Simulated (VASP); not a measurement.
# What PBE and r²SCAN cost for Sn3TeS2

The system is a crystal of composition Sn3TeS2. A run at the r²SCAN level (6 atoms, 12×12×4 k mesh) finished in 24 min in VASP, with 1 MPI rank on an AMD EPYC (Zen 5).

Cell: 6 atoms, space group P-3m1, edges of 4.270, 4.270 and 10.418 Å, angles of 90°, 90° and 120°, 27.42 Å³ per atom. Single points with forces and stress, run with VASP 6.6.1. Settings: a 12×12×4 k mesh; no spin polarisation.

| Method | Basis | Gap (eV) | Pressure (GPa) | Largest force (eV/Å) | Wall time | Hardware |
| --- | --- | --- | --- | --- | --- | --- |
| PBE | PAW (S, Sn_d, Te), 500 eV | 0.20 | 0.0 | 0.011 | 5.2 min | 1 MPI rank, Intel Xeon |
| r²SCAN | PAW (S, Sn_d, Te), 550 eV | 0.07 | −1.0 | 0.027 | 24 min | 1 MPI rank, AMD EPYC (Zen 5) |

No cost ratio is given, since the runs differ in hardware and settings. The time of r²SCAN includes a first step with PBE, which took 5.2 min.

Each step of the r²SCAN run was launched with `mpirun -np 1 vasp_std > vasp.out`.

Each time is the wall time of a single run on a host shared with other jobs, which makes it rough. Gaps are read on the k mesh, which can miss the band edges. Results belong to these settings; their convergence is not shown here.
